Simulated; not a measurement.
# How long does HSE06 take for Zr2Ga46O72?

The system is a supercell of composition Zr2Ga46O72 with a charge of +2 per cell. A run at the HSE06 level (120 atoms, 1×1×1 shifted k mesh) needed 60 s, on one NVIDIA H100 GPU and 11 threads of an AMD EPYC 7R13 (Zen 3). Every run below took under five minutes.

Cell: 120 atoms, edges of 12.277, 9.142 and 11.621 Å, angles of 90°, 103.7° and 90°, 10.56 Å³ per atom. Single points with forces, populations and analysis of states, run with an electronic-structure code. Settings: a 1×1×1 shifted k mesh; no spin polarisation; symmetry off. Hardware for each run: one NVIDIA H100 GPU and 11 threads of an AMD EPYC 7R13 (Zen 3).
- r²SCAN (plane waves to 500 eV with PAW): 8.0 s; gap 3.89 eV, largest force 0.225 eV/Å
- HSE06 (plane waves to 420 eV with PAW): 60 s; gap 5.04 eV, largest force 0.216 eV/Å

No ratio is drawn from the two times, since the runs differ in settings.

The HSE06 run was launched with `dft run in.yaml --threads 11 --pin off --max-ram 161500MiB --runs-dir r --events-out ev --progress --plain --backend cuda --devices 0, --max-vram 75GiB`.

Times are wall-clock times, each measured once on a host shared with other jobs, which makes it rough. Other jobs may have used the GPU too. The program was a development build of December 2026, and later builds may differ in speed. Gaps lie between the cell's highest filled and lowest empty level on the k mesh. Results belong to these settings; their convergence is not shown here.
